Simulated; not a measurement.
# The cost of calculations on Ca2GeN2

The system is a crystal of composition Ca2GeN2. A run at the r²SCAN level (5 atoms, 10×10×10 k mesh) needed 5.0 min, on 1 thread of an Arm Neoverse V2. Every run below took under ten minutes.

Cell: 5 atoms, space group Fmm2, edges of 6.660, 3.657 and 6.641 Å, angles of 74.3°, 31.9° and 73.8°, 16.39 Å³ per atom. Single points with forces, stress, bands on a path, DOS, Bader charges, populations and fields on a grid, computed with an electronic-structure code. Settings: a 10×10×10 k mesh; no spin polarisation. Hardware for each run: 1 thread of an Arm Neoverse V2.
- PBE (plane waves to 420 eV with PAW): 3.0 min; no gap, pressure 0.0 GPa, largest force 0.003 eV/Å
- r²SCAN (plane waves to 500 eV with PAW): 5.0 min; gap 0.04 eV, pressure −2.0 GPa, largest force 0.335 eV/Å

No ratio is drawn from the two times, since the runs differ in settings.

The r²SCAN run was launched with `dft run input.yaml --threads 1 --pin off --max-ram 2560MiB --backend cpu --events-out ev --progress --plain --runs-dir out`.

Times are wall-clock times, each measured once on a host shared with other jobs, which makes it rough. The times of the program are those of a development build of December 2026. Gaps are read on the k mesh, which can miss the band edges. Results belong to these settings; their convergence is not shown here.
